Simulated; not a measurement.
The cost of calculations on WH3O3Cl3

WH3O3Cl3 has 10 atoms, and is taken here with a charge of +1 and with spin multiplicity 2. A run at the CCSD(T)/def2-TZVPP level (317 basis functions) took 2.3 min, on one NVIDIA H100 GPU and 2 threads of an AMD EPYC 7R13 (Zen 3). Every run below took under five minutes.

Neighbour distances: W–Cl 2.30 to 2.39 Å, W–O 1.86 Å, O–H 0.96 Å. Single points, run with an electronic-structure code. Settings: unrestricted; core potential. Each one ran with one NVIDIA H100 GPU and 2 threads of an AMD EPYC 7R13 (Zen 3).

Method     Basis                       Energy (hartree)  Correlation energy (hartree)  Wall time  Notes
PBE-D4     def2-TZVPP (317 functions)  −1674.48587       –                             22 s
r²SCAN-D4  def2-TZVPP (317 functions)  −1675.06220       –                             25 s
B3LYP-D4   def2-TZVPP (317 functions)  −1675.27559       –                             16 s
PBE0-D4    def2-TZVPP (317 functions)  −1674.49296       –                             15 s
ωB97M-V    def2-TZVPP (317 functions)  −1674.94230       –                             26 s
B2PLYP     def2-TZVPP (317 functions)  −1674.54048       –                             15 s       18 frozen orbitals
MP2        def2-QZVPP (552 functions)  −1673.20516       −1.97520                      41 s       18 frozen orbitals
CCSD(T)    def2-TZVPP (317 functions)  −1673.07735       −1.89846                      2.3 min    18 frozen orbitals

No ratio to PBE-D4/def2-TZVPP is drawn for the higher levels, because of different settings or searches for a lower state. A busy host probably lengthened several of these runs.

The CCSD(T)/def2-TZVPP run was launched with:
    dft run in.yaml --threads 2 --pin off --events-out ev --progress --plain --max-ram 32768MiB --backend cuda --devices 0, --max-vram 18GiB

Each time is the wall time of a single run on a host shared with other jobs, which makes it rough. Other jobs may have used the GPU too. The program was a development build of December 2026, and later builds may differ in speed. Unless noted, its times include a search for a lower state from other starts. The results hold for the settings shown, and need not be converged.
